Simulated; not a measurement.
# As2S3: results and run times by method

The system is a periodic cell of composition As2S3. A relaxation of cell and atoms at the r²SCAN level (20 atoms, 6×4×4 k mesh) finished in 3.8 min, on 8 threads of an AMD EPYC 9R45 (Zen 5). Every run below took under ten minutes.

Starting cell: 20 atoms, space group P-1, edges of 5.814, 8.957 and 10.597 Å, angles of 78.8°, 76.8° and 89.9°, 26.32 Å³ per atom. Relaxations of cell and atoms, computed with an electronic-structure code. Settings: a 6×4×4 k mesh; no spin polarisation.

| Method | Basis | Relaxed volume (Å³/atom) | Gap (eV) | Wall time | Hardware | Notes |
| --- | --- | --- | --- | --- | --- | --- |
| LDA | PAW (an earlier set), 420 eV | 22.25 | 1.34 | 5.7 min | 8 threads, Intel Xeon 6975P-C (Granite Rapids) |  |
| PBE | PAW (an earlier set), 420 eV | 29.44 | 2.07 | 8.1 min | 8 threads, Intel Xeon 6975P-C (Granite Rapids) |  |
| r²SCAN | PAW (an earlier set), 500 eV | 26.38 | 2.21 | 3.8 min | 8 threads, AMD EPYC 9R45 (Zen 5) | also fields on a grid |

No ratio to PBE is drawn for r²SCAN, since the runs differ in hardware and settings.

The r²SCAN run was launched with `dft run input.yaml --threads 8 --pin off --max-ram 22528MiB --backend cpu --events-out ev --progress --plain --runs-dir out`.

Each time is the wall time of a single run on a host shared with other jobs, which makes it rough. The times of the program are those of a development build of December 2026. Gaps are read on the k mesh, which can miss the band edges. Results belong to these settings; their convergence is not shown here.
